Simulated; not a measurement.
# How long does B3LYP take for C7H5NO?

C7H5NO (SMILES c1ccc2ocnc2c1) has 14 atoms, and is taken here as neutral and with spin multiplicity 3, which need not be its ground state. A run at the B3LYP-D4/def2-TZVP level (309 basis functions) needed 36 s, on 4 threads of an Intel Xeon at 2.7 GHz. Every run below took under a minute.

Neighbour distances: C–O 1.37 Å, C–N 1.28 to 1.40 Å, C–C 1.38 to 1.40 Å, C–H 1.08 Å. Single point with forces, computed with an electronic-structure code. Settings: def2-TZVP (309 functions); unrestricted. B3LYP-D4 took 36 s on 4 threads of an Intel Xeon at 2.7 GHz. Result: energy −399.75678 hartree, dipole 1.55 D.

Another geometry was used too. Neighbour distances: C–O 1.35 to 1.36 Å, C–N 1.28 to 1.38 Å, C–C 1.38 to 1.41 Å, C–H 1.07 to 1.08 Å. Single point, run with an electronic-structure code. Settings: def2-SVP (151 functions); unrestricted; no search from other starts. r²SCAN-D4 took 5.7 s on 4 threads of an Arm Neoverse V1. Result: energy −399.07583 hartree.

The B3LYP-D4/def2-TZVP run was launched with `dft run input.yaml --threads 4 --pin off --max-ram 11264MiB --backend cpu --events-out ev --progress --plain --runs-dir out`.

Times are wall-clock times, each measured once on a host shared with other jobs, which makes it rough. The program was a development build of December 2026, and later builds may differ in speed. Unless noted, its times include a search for a lower state from other starts. Results belong to these settings; their convergence is not shown here.
